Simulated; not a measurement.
C3H4F2O3Ti: results and run times by method

C3H4F2O3Ti has 13 atoms, and is taken here with a charge of +1 and with spin multiplicity 2. A run at the CCSD(T)/def2-TZVPP level (368 basis functions) took 2.1 min, on one NVIDIA H100 GPU and 4 threads of an AMD EPYC 7R13 (Zen 3).

Neighbour distances include: Ti–F 1.76 to 1.77 Å, Ti–O 1.79 to 2.05 Å, C–O 1.25 to 1.27 Å, C–C 1.38 to 1.40 Å. Single points, run with an electronic-structure code. Settings: unrestricted. Each run used one NVIDIA H100 GPU and 4 threads of an AMD EPYC 7R13 (Zen 3).

Method     Basis                       Energy (hartree)  Correlation energy (hartree)  Wall time  Notes
PBE-D4     def2-TZVPP (368 functions)  −1390.93960       –                             11 s
r²SCAN-D4  def2-TZVPP (368 functions)  −1391.43198       –                             13 s
B3LYP-D4   def2-TZVPP (368 functions)  −1391.72864       –                             8.5 s
PBE0-D4    def2-TZVPP (368 functions)  −1390.92364       –                             8.0 s
ωB97M-V    def2-TZVPP (368 functions)  −1391.47086       –                             9.5 s
B2PLYP     def2-TZVPP (368 functions)  −1391.18401       –                             7.5 s      13 frozen orbitals
MP2        def2-QZVPP (669 functions)  −1390.21370       −2.21039                      20 s       13 frozen orbitals
CCSD(T)    def2-TZVPP (368 functions)  −1390.12792       −2.16431                      2.1 min    13 frozen orbitals

No ratio to PBE-D4/def2-TZVPP is drawn for the higher levels, because of different settings or searches for a lower state. ⟨S²⟩ of the unrestricted determinant reaches 0.93, against 0.75 for a pure spin state.

The CCSD(T)/def2-TZVPP run was launched with:
    dft run in.yaml --threads 4 --pin off --events-out ev --progress --plain --max-ram 66560MiB --backend cuda --devices 0, --max-vram 37GiB

Times are wall-clock times, each measured once on a host shared with other jobs, which makes it rough. Other jobs may have used the GPU too. The times of the program are those of a development build of December 2026. Unless noted, its times include a search for a lower state from other starts. Results belong to these settings; their convergence is not shown here.
